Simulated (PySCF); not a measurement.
C6H6NS: results and run times by method

C6H6NS (SMILES CC(=S)c1ccc[n-]1) has 14 atoms, and is taken here with a charge of −1 and with spin multiplicity 1. An NMR calculation at the PBE0/pcSseg-1 level (173 basis functions) finished in 30 s in PySCF, on 1 thread of an Arm Neoverse V1. Every run below took under a minute.

Neighbour distances: C–S 1.67 Å, C–N 1.32 to 1.38 Å, C–C 1.37 to 1.50 Å, C–H 1.08 to 1.09 Å. NMR calculations, run with PySCF 2.14.0 (with in-house routines). Settings: density fitting. Each one ran with 1 thread of an Arm Neoverse V1.

Method  Basis                     Mean C shielding (ppm)  Mean H shielding (ppm)  HOMO–LUMO gap (eV)  Wall time  Notes
PW91    def2-SVP (146 functions)  70.0                    27.14                   2.26                24 s
PBE0    pcSseg-1 (173 functions)  55.0                    26.86                   4.08                30 s       also field gradients, a triplet excitation and fields on a grid

No ratio is drawn from the two times, since the runs differ in settings.

Times are wall-clock times, each measured once on a shared host, where other jobs can slow it. The results hold for the settings shown, and need not be converged.
